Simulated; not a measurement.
# How long does CCSD(T) take for C2H3FOS?

C2H3FOS (SMILES O=CC(F)S) has 8 atoms, and is taken here as neutral and with spin multiplicity 1. A run at the CCSD(T)/def2-TZVPP level (208 basis functions) took 2.1 min, on 2 threads of an Arm Neoverse V1. Every run below took under five minutes.

Neighbour distances include: C–S 1.78 Å, C–F 1.39 Å, C–O 1.19 Å, C–C 1.52 Å. Single points, run with an electronic-structure code. Each one ran with 2 threads of an Arm Neoverse V1.

| Method | Basis | Energy (hartree) | Correlation energy (hartree) | HOMO–LUMO gap (eV) | Dipole (D) | Wall time | Notes |
| --- | --- | --- | --- | --- | --- | --- | --- |
| BLYP-D4 | def2-TZVPP (208 functions) | −651.33356 | – | 3.53 | – | 2.4 s |  |
| revPBE-D4 | def2-TZVPP (208 functions) | −651.23902 | – | 3.59 | – | 2.5 s |  |
| B97M-V | def2-TZVPP (208 functions) | −651.20845 | – | 4.28 | – | 12 s |  |
| r²SCAN-D4 | def2-TZVPP (208 functions) | −651.21893 | – | 4.04 | 1.36 | 6.0 s | also forces |
| HSE06-D4 | def2-TZVPP (208 functions) | −650.94686 | – | 5.25 | – | 3.7 s |  |
| LC-ωPBE | def2-TZVPP (208 functions) | −651.10110 | – | 11.40 | – | 3.2 s |  |
| PBE0-D4 | def2-TZVPP (208 functions) | −650.96610 | – | 6.04 | – | 3.5 s |  |
| PBE-QIDH | def2-TZVPP (208 functions) | −650.83786 | – | – | – | 7.0 s | 9 frozen orbitals |
| MP2 | def2-QZVPP (388 functions) | −650.48113 | −1.05352 | – | – | 24 s | 9 frozen orbitals |
| RPA@PBE | def2-TZVPP (208 functions) | −650.87419 | −1.53283 | – | – | 6.0 s | 9 frozen orbitals |
| CCSD(T) | def2-TZVPP (208 functions) | −650.44919 | −1.04393 | – | – | 2.1 min | 9 frozen orbitals |

On like hardware and at like settings, PBE-QIDH/def2-TZVPP took about 3.0 times as long as BLYP-D4/def2-TZVPP, RPA@PBE/def2-TZVPP about 2.5 times and CCSD(T)/def2-TZVPP about 53 times. No ratio to BLYP-D4/def2-TZVPP is drawn for r²SCAN-D4/def2-TZVPP or MP2/def2-QZVPP, since the runs differ in settings.

The CCSD(T)/def2-TZVPP run was launched with `dft run in.yaml --threads 2 --pin off --events-out ev --progress --plain --max-ram 4352MiB`.

Times are wall-clock times, each measured once on a shared host, where other jobs can slow it. The program was a development build of December 2026, and later builds may differ in speed. Unless noted, its times include a search for a lower state from other starts. Results belong to these settings; their convergence is not shown here.
